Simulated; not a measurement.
# How long does HSE06 take for Li8BrCl7?

The system is a periodic cell of composition Li8BrCl7. A run at the HSE06 level (64 atoms, 1×1×1 shifted k mesh) took 18 s, on one NVIDIA GB300 GPU and 8 threads of an Arm Neoverse V2. Every run below took under a minute.

Cell: 64 atoms, edges of 10.222 Å, angles of 90°, 16.69 Å³ per atom. Single point with forces, populations and analysis of states, run with an electronic-structure code. Settings: plane waves to 420 eV with PAW; a 1×1×1 shifted k mesh; no spin polarisation; symmetry off. HSE06 took 18 s on one NVIDIA GB300 GPU and 8 threads of an Arm Neoverse V2. Result: gap 8.00 eV, largest force 0.010 eV/Å.

Starting cell: 64 atoms, edges of 10.215 Å, angles of 90°, 16.66 Å³ per atom. Relaxation of the atoms and part of the cell, computed with an electronic-structure code. Further output: populations. Settings: plane waves to 420 eV with PAW; a 1×1×1 shifted k mesh; no spin polarisation; symmetry off. PBEsol took 4.6 s on one NVIDIA GB300 GPU and 8 threads of an Arm Neoverse V2. Result: relaxed volume 16.69 Å³/atom, gap 6.48 eV.

The HSE06 run was launched with `dft run in.yaml --threads 8 --pin off --max-ram 118750MiB --runs-dir r --events-out ev --progress --plain --backend cuda --devices 0,`.

Times are wall-clock times, each measured once on a shared host, where other jobs can slow it. Other jobs may have used the GPU too. The times of the program are those of a development build of December 2026. Gaps are read on the k mesh, which can miss the band edges. Results belong to these settings; their convergence is not shown here.
